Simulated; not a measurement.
# GaGeSiH4: results and run times by method

GaGeSiH4 (SMILES [SiH3][GeH][Ga]) has 7 atoms, and is taken here as neutral and with spin multiplicity 2. A run at the CCSD(T)/def2-SVP level (102 basis functions) finished in 21 s, on 2 threads of an Arm Neoverse V2. Every run below took under a minute.

Neighbour distances: Ga–Ge 2.48 Å, Ge–Si 2.49 Å, Ge–H 1.67 Å, Si–H 1.50 to 1.51 Å. Single points, run with an electronic-structure code. Settings: unrestricted. Each one ran with 2 threads of an Arm Neoverse V2.

| Method | Basis | Energy (hartree) | Correlation energy (hartree) | Dipole (D) | Wall time | Notes |
| --- | --- | --- | --- | --- | --- | --- |
| PBE0 | def2-TZVPD (187 functions) | −4293.10000 | – | 1.64 | 11 s | also forces |
| MP2 | def2-TZVPP (194 functions) | −4290.43509 | −0.57838 | – | 6.6 s | 23 frozen orbitals |
| CCSD(T) | def2-SVP (102 functions) | −4289.80171 | −0.56395 | – | 21 s | 23 frozen orbitals |

No ratio to PBE0/def2-TZVPD is drawn for MP2/def2-TZVPP or CCSD(T)/def2-SVP, since the runs differ in settings.

Another geometry was used too. Neighbour distances: Ga–Ge 2.58 Å, Ge–Si 2.41 Å, Ge–H 1.73 Å, Si–H 1.47 to 1.51 Å. Single point, computed with an electronic-structure code. Settings: def2-SVP (102 functions); unrestricted; no search from other starts. r²SCAN-D4 took 3.3 s on 2 threads of an Arm Neoverse V2. Result: energy −4293.08141 hartree.

The CCSD(T)/def2-SVP run was launched with `dft run input.yaml --threads 2 --pin off --max-ram 4350MiB --events-out events.jsonl --progress --plain --runs-dir runs`.

Times are wall-clock times, each measured once on a shared host, where other jobs can slow it. The program was a development build of December 2026, and later builds may differ in speed. Unless noted, its times include a search for a lower state from other starts. The results hold for the settings shown, and need not be converged.
